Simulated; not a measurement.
# Timings for C2H8BeGe: HF and r²SCAN

C2H8BeGe (SMILES [BeH][GeH2][CH2]C) has 12 atoms, and is taken here as neutral and with spin multiplicity 1. A run at the r²SCAN-D4/def2-SVP level (109 basis functions) finished in 2.2 s, on 2 threads of an Arm Neoverse V1. Every run below took under ten seconds.

Neighbour distances include: Ge–C 2.00 Å, Be–Ge 2.16 Å, C–C 1.52 Å, Ge–H 1.52 Å. Single points, run with an electronic-structure code. Each one ran with 2 threads of an Arm Neoverse V1.

| Method | Basis | Energy (hartree) | Wall time | Notes |
| --- | --- | --- | --- | --- |
| r²SCAN-D4 | def2-SVP (109 functions) | −2172.33540 | 2.2 s | no search from other starts |
| HF | STO-3G (41 functions) | −2145.67875 | 0.20 s |  |

No cost ratio is given, since the runs differ in settings.

The r²SCAN-D4/def2-SVP run was launched with `dft run input.yaml --threads 2 --pin off --max-ram 4350MiB --events-out events.jsonl --progress --plain --runs-dir runs`.

Times are wall-clock times, each measured once on a shared host, where other jobs can slow it. The program was a development build of December 2026, and later builds may differ in speed. Unless noted, its times include a search for a lower state from other starts. The results hold for the settings shown, and need not be converged.
